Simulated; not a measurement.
# BaZnSe2 at 2 levels of theory: results, times and hardware

The system is a crystal of composition BaZnSe2. A relaxation of cell and atoms at the r²SCAN level (4 atoms, 6×6×4 k mesh) needed 2.0 min, on 1 thread of an Intel Xeon Platinum 8375C (Ice Lake).

Starting cell: 4 atoms, space group P3m1, edges of 4.539, 4.539 and 7.522 Å, angles of 90°, 90° and 120°, 33.55 Å³ per atom. Relaxation of cell and atoms, computed with an electronic-structure code. Settings: plane waves to 500 eV with PAW; a 6×6×4 k mesh; no spin polarisation. r²SCAN took 2.0 min on 1 thread of an Intel Xeon Platinum 8375C (Ice Lake). Result: relaxed volume 33.75 Å³/atom, gap 0.96 eV.

Starting cell: 4 atoms, space group P3m1, edges of 4.507, 4.507 and 7.902 Å, angles of 90°, 90° and 120°, 34.75 Å³ per atom. Relaxation of cell and atoms, computed with an electronic-structure code. Further output: fields on a grid. Settings: plane waves to 420 eV with PAW; a 9×9×6 k mesh; no spin polarisation. PBE took 3.3 min on 1 thread of an Arm Neoverse V2. Result: relaxed volume 34.60 Å³/atom, gap 0.57 eV.

The r²SCAN run was launched with `dft run input.yaml --threads 1 --pin off --max-ram 2560MiB --backend cpu --events-out ev --progress --plain --runs-dir out`.

Times are wall-clock times, each measured once on a shared host, where other jobs can slow it. The times of the program are those of a development build of December 2026. Gaps are read on the k mesh, which can miss the band edges. Results belong to these settings; their convergence is not shown here.
